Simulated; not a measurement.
SnSi2NH3: results and run times by method

SnSi2NH3 has 7 atoms, and is taken here as neutral and with spin multiplicity 1. A run at the CCSD(T)/def2-SVP level (91 basis functions) needed 6.0 s, on 1 thread of an Intel Xeon 6975P-C (Granite Rapids). Every run below took under ten seconds.

Neighbour distances: Sn–Si 2.73 Å, Sn–N 2.09 Å, Si–N 1.61 Å, Si–H 1.51 Å. Single points, run with an electronic-structure code. Settings: core potential. Hardware for each run: 1 thread of an Intel Xeon 6975P-C (Granite Rapids).

Method   Basis                       Energy (hartree)  Correlation energy (hartree)  Wall time  Notes
MP2      def2-TZVPP (207 functions)  −848.17215        −0.73733                      8.1 s      15 frozen orbitals
CCSD(T)  def2-SVP (91 functions)     −847.65944        −0.50389                      6.0 s      15 frozen orbitals

No cost ratio is given, since the runs differ in settings.

Another geometry was used too. Neighbour distances: Sn–Si 2.63 Å, Sn–N 2.00 Å, Si–N 1.60 Å, Si–H 1.47 to 1.48 Å. Single point, computed with an electronic-structure code. Settings: def2-SVP (91 functions); no search from other starts; core potential. r²SCAN-D4 took 1.7 s on 1 thread of an Intel Xeon 6975P-C (Granite Rapids). Result: energy −849.58351 hartree, HOMO–LUMO gap 1.80 eV.

The CCSD(T)/def2-SVP run was launched with:
    dft run input.yaml --threads 1 --pin off --max-ram 2610MiB --events-out events.jsonl --progress --plain --runs-dir runs

Each time is the wall time of a single run on a shared host, where other jobs can slow it. The times of the program are those of a development build of December 2026. Unless noted, its times include a search for a lower state from other starts. Results belong to these settings; their convergence is not shown here.
